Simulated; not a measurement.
C3H4FNO at 8 levels of theory: results, times and hardware

C3H4FNO (SMILES NC=C1OC1F) has 10 atoms, and is taken here as neutral and with spin multiplicity 1. A run at the CCSD(T)/def2-TZVPP level (242 basis functions) needed 3.1 min, on 4 threads of an Arm Neoverse V1. Every run below took under five minutes.

Neighbour distances include: C–F 1.35 Å, C–O 1.39 to 1.42 Å, C–N 1.39 Å, C–C 1.32 to 1.41 Å. Single points, computed with an electronic-structure code. Each one ran with 4 threads of an Arm Neoverse V1.

Method     Basis                       Energy (hartree)  Correlation energy (hartree)  HOMO–LUMO gap (eV)  Dipole (D)  Wall time  Notes
PBE-D4     def2-TZVPP (242 functions)  −346.23813        –                             4.59                1.84        2.2 s      also forces
r²SCAN-D4  def2-TZVPP (242 functions)  −346.43534        –                             5.05                1.90        4.0 s      also forces
PBE0-D4    def2-TZVPP (242 functions)  −346.23930        –                             6.77                –           2.4 s
ωB97M-V    def2-TZVPP (242 functions)  −346.49745        –                             10.55               1.91        9.5 s      also forces
ωB97X-V    def2-TZVPP (242 functions)  −346.49614        –                             11.11               –           6.5 s
B2PLYP     def2-TZVPP (242 functions)  −346.35978        –                             –                   –           4.9 s      6 frozen orbitals
MP2        def2-QZVPP (462 functions)  −346.00102        −1.25153                      –                   –           20 s       6 frozen orbitals
CCSD(T)    def2-TZVPP (242 functions)  −345.96516        −1.23127                      –                   –           3.1 min    6 frozen orbitals

With matching settings and hardware, r²SCAN-D4/def2-TZVPP took about 1.8 times as long as PBE-D4/def2-TZVPP, and ωB97M-V/def2-TZVPP about 4.3 times. No ratio to PBE-D4/def2-TZVPP is drawn for the other higher levels, since the runs differ in settings.

The CCSD(T)/def2-TZVPP run was launched with:
    dft run in.yaml --threads 4 --pin off --events-out ev --progress --plain --max-ram 10444MiB

Each time is the wall time of a single run on a shared host, where other jobs can slow it. The times of the program are those of a development build of December 2026. Unless noted, its times include a search for a lower state from other starts. Results belong to these settings; their convergence is not shown here.
